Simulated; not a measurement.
# The cost of calculations on LiAlO2

LiAlO2 has 4 atoms, and is taken here as neutral and with spin multiplicity 1. A run at the CCSD(T)/def2-TZVPP level (123 basis functions) finished in 12 s, on 2 threads of an Arm Neoverse N1, building on an earlier run.

Neighbour distances: Al–O 1.64 Å, Li–Al 2.23 Å, Li–O 2.01 Å. Single points, run with an electronic-structure code. Settings: no search from other starts; started from an earlier run. Each one ran with 2 threads of an Arm Neoverse N1.
- BLYP-D4 (def2-TZVP, 113 functions): 1.7 s; energy −400.55156 hartree, HOMO–LUMO gap 1.79 eV
- PBE-D4 (def2-TZVP, 113 functions; also forces): 1.9 s; energy −400.23930 hartree, HOMO–LUMO gap 1.85 eV, dipole 1.04 D
- r²SCAN-D4 (def2-TZVP, 113 functions): 3.3 s; energy −400.44202 hartree, HOMO–LUMO gap 2.29 eV
- BHLYP-D4 (def2-TZVP, 113 functions): 2.0 s; energy −400.46178 hartree, HOMO–LUMO gap 6.04 eV
- PBE0-D4 (def2-TZVP, 113 functions): 1.9 s; energy −400.24378 hartree, HOMO–LUMO gap 3.99 eV
- CCSD(T) (def2-TZVPP, 123 functions; 7 frozen orbitals): 12 s; energy −399.83757 hartree, correlation energy −0.62905 hartree

No ratio to PBE-D4/def2-TZVP is drawn for the higher levels, since the runs differ in settings.

The CCSD(T)/def2-TZVPP run was launched with `dft run in.yaml --threads 2 --pin off --events-out ev --progress --plain --max-ram 4352MiB`.

Times are wall-clock times, each measured once on a shared host, where other jobs can slow it. The program was a development build of December 2026, and later builds may differ in speed. Results belong to these settings; their convergence is not shown here.
